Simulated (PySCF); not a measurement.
# What BLYP and ωB97X cost for OsH2O4

OsH2O4 has 7 atoms, and is taken here with a charge of +2 and with spin multiplicity 1. A run at the ωB97X level (98 basis functions) took 5.9 s in PySCF, on 2 threads of an Arm Neoverse V1, building on an earlier run. Every run below took under ten seconds.

Neighbour distances: Os–O 1.68 to 1.79 Å, O–H 1.01 Å. Single points with forces, run with PySCF 2.14.0. Settings: Os def2-SVP with ECP60, O def2-SVP, H def2-SVP (98 functions); density fitting; started from an earlier run. Hardware for each run: 2 threads of an Arm Neoverse V1.
- BLYP: 5.2 s; energy −391.67716 hartree, HOMO–LUMO gap 3.29 eV
- revPBE: 5.2 s; energy −391.70926 hartree, HOMO–LUMO gap 3.31 eV
- TPSS: 7.8 s; energy −391.73981 hartree, HOMO–LUMO gap 3.42 eV
- ωB97X: 5.9 s; energy −391.53263 hartree, HOMO–LUMO gap 9.89 eV

No ratio to BLYP is drawn for TPSS or ωB97X, because of a start from an earlier run.

The ωB97X run was launched with `OMP_NUM_THREADS=2 python run.py`.

Each time is the wall time of a single run on a host shared with other jobs, which makes it rough. The results hold for the settings shown, and need not be converged.
